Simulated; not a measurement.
GeAsH3 at 12 levels of theory: results, times and hardware

GeAsH3 has 5 atoms, and is taken here with a charge of +1 and with spin multiplicity 4, which need not be its ground state. A run at the CCSDT(Q)/cc-pVTZ level (128 basis functions) needed 22 s, on one NVIDIA H100 GPU and 2 threads of an AMD EPYC 7R13 (Zen 3). Every run below took under a minute.

Neighbour distances: Ge–As 2.42 Å, Ge–H 1.54 Å. Single points, computed with an electronic-structure code.

Method    Basis                    Energy (hartree)  Correlation energy (hartree)  Wall time  Hardware                                            Notes
BLYP      cc-pVTZ (128 functions)  −4314.46483       –                             5.5 s      1 × NVIDIA H100 + 2 threads, AMD EPYC 7R13 (Zen 3)  unrestricted
PBE       cc-pVTZ (128 functions)  −4313.70500       –                             3.2 s      1 × NVIDIA H100 + 2 threads, AMD EPYC 7R13 (Zen 3)  unrestricted
r²SCAN    cc-pVTZ (128 functions)  −4314.34327       –                             3.4 s      1 × NVIDIA H100 + 2 threads, AMD EPYC 7R13 (Zen 3)  unrestricted
HF        cc-pVTZ (128 functions)  −4311.07109       –                             4.0 s      1 thread, AMD EPYC 7R13 (Zen 3)                     unrestricted
B3LYP     cc-pVTZ (128 functions)  −4314.45364       –                             3.3 s      1 × NVIDIA H100 + 2 threads, AMD EPYC 7R13 (Zen 3)  unrestricted
PBE0      cc-pVTZ (128 functions)  −4313.82949       –                             3.1 s      1 × NVIDIA H100 + 2 threads, AMD EPYC 7R13 (Zen 3)  unrestricted
ωB97M-V   cc-pVTZ (128 functions)  −4314.11459       –                             3.2 s      1 × NVIDIA H100 + 2 threads, AMD EPYC 7R13 (Zen 3)  unrestricted
B2PLYP    cc-pVTZ (128 functions)  −4313.53611       –                             2.4 s      1 × NVIDIA H100 + 2 threads, AMD EPYC 7R13 (Zen 3)  28 frozen orbitals; unrestricted
MP2       cc-pVDZ (69 functions)   −4311.10731       −0.18555                      11 s       1 thread, Intel Xeon at 2.5 GHz                     18 frozen orbitals; restricted open-shell
RPA@PBE   cc-pVTZ (128 functions)  −4311.42231       −0.39859                      5.5 s      1 × NVIDIA H100 + 2 threads, AMD EPYC 7R13 (Zen 3)  28 frozen orbitals; unrestricted
CCSD(T)   cc-pVTZ (128 functions)  −4311.29914       −0.22805                      7.5 s      1 × NVIDIA H100 + 2 threads, AMD EPYC 7R13 (Zen 3)  28 frozen orbitals; unrestricted
CCSDT(Q)  cc-pVTZ (128 functions)  −4311.30071       −0.22962                      22 s       1 × NVIDIA H100 + 2 threads, AMD EPYC 7R13 (Zen 3)  28 frozen orbitals; unrestricted

No ratio to PBE/cc-pVTZ is drawn for the higher levels, because of different hardware or settings or searches for a lower state. CCSDT(Q)/cc-pVTZ lies 1.57 millihartree below CCSD(T)/cc-pVTZ. A busy host probably lengthened the run of MP2/cc-pVDZ.

The CCSDT(Q)/cc-pVTZ run was launched with:
    dft run in.yaml --threads 2 --pin off --events-out ev --progress --plain --max-ram 24576MiB --backend cuda --devices 0, --max-vram 18GiB

Times are wall-clock times, each measured once on a host shared with other jobs, which makes it rough. Other jobs may have used the GPU too. The program was a development build of December 2026, and later builds may differ in speed. Unless noted, its times include a search for a lower state from other starts. Results belong to these settings; their convergence is not shown here.
